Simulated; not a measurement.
# How long does PBE0 take for Be5O6?

Be5O6 has 11 atoms, and is taken here as neutral and with spin multiplicity 3, which need not be its ground state. A run at the PBE0-D4/def2-TZVP level (281 basis functions) finished in 14 s, on 4 threads of an Arm Neoverse V2. Every run below took under a minute.

Neighbour distances: O–O 1.55 Å, Be–O 1.43 to 1.61 Å. Single points, run with an electronic-structure code. Settings: def2-TZVP (281 functions); unrestricted; no search from other starts. Each run used 4 threads of an Arm Neoverse V2.
- PBE-D4 (started from an earlier run): 8.0 s; energy −525.09158 hartree
- r²SCAN-D4 (started from an earlier run): 16 s; energy −525.45455 hartree
- PBE0-D4: 14 s; energy −525.09282 hartree

No ratio to PBE-D4 is drawn for r²SCAN-D4 or PBE0-D4, because of different settings or a start from an earlier run.

The PBE0-D4 run was launched with `dft run in.yaml --threads 4 --pin off --events-out ev --progress --plain --max-ram 4787MiB`.

Each time is the wall time of a single run on a shared host, where other jobs can slow it. The times of the program are those of a development build of December 2026. Results belong to these settings; their convergence is not shown here.
